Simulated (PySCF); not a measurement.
# The cost of calculations on C5H4NO

C5H4NO (SMILES O=c1cc[c]c[nH]1) has 11 atoms, and is taken here as neutral and with spin multiplicity 2. A run at the PBE0-D3(BJ)/def2-TZVP level (241 basis functions) needed 24 s in PySCF, on 1 thread of an Intel Xeon Platinum 8581C (Emerald Rapids). Every run below took under a minute.

Neighbour distances include: C–O 1.22 Å, C–N 1.37 to 1.40 Å, C–C 1.35 to 1.46 Å, N–H 1.02 Å. Single points, run with PySCF 2.14.0 (with in-house routines). Settings: def2-TZVP (241 functions); unrestricted; density fitting. Each run used 1 thread of an Intel Xeon Platinum 8581C (Emerald Rapids).

| Method | Energy (hartree) | Dipole (D) | Wall time |
| --- | --- | --- | --- |
| LDA | −320.23206 | 3.25 | 21 s |
| PBE-D3(BJ) | −322.58349 | 3.23 | 26 s |
| BHandHLYP | −322.76232 | 3.69 | 26 s |
| PBE0-D3(BJ) | −322.59057 | 3.45 | 24 s |

With matching settings and hardware, PBE0-D3(BJ) took about 0.90 times as long as PBE-D3(BJ). A ratio under one can come from fewer iterations or a quieter host.

Times are wall-clock times, each measured once on a shared host, where other jobs can slow it. Results belong to these settings; their convergence is not shown here.
